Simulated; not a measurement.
C9H14O3S2 at 2 levels of theory: results, times and hardware

C9H14O3S2 (SMILES CS(=O)(=O)[O-].C[S+](C)c1ccccc1) has 28 atoms, and is taken here as neutral and with spin multiplicity 3, which need not be its ground state. A run at the PBE0-D4/def2-SVP level (274 basis functions) needed 49 s, on 4 threads of an Arm Neoverse V2.

Neighbour distances: S–O 1.47 to 1.51 Å, C–S 1.78 to 1.82 Å, C–C 1.39 Å, C–H 1.09 to 1.11 Å. No bond of normal length joins CH3O3S and C8H11S, which come within 1.86 Å. Single points, computed with an electronic-structure code. Settings: def2-SVP (274 functions); unrestricted; no search from other starts. Hardware for each run: 4 threads of an Arm Neoverse V2.

Method   Energy (hartree)  Wall time  Notes
PBE-D4   −1371.52291       24 s       started from an earlier run
PBE0-D4  −1371.60874       49 s

No ratio is drawn from the two times, since the runs differ in settings.

The PBE0-D4 run was launched with:
    dft run in.yaml --threads 4 --pin off --events-out ev --progress --plain --max-ram 6963MiB

Times are wall-clock times, each measured once on a shared host, where other jobs can slow it. The program was a development build of December 2026, and later builds may differ in speed. Results belong to these settings; their convergence is not shown here.
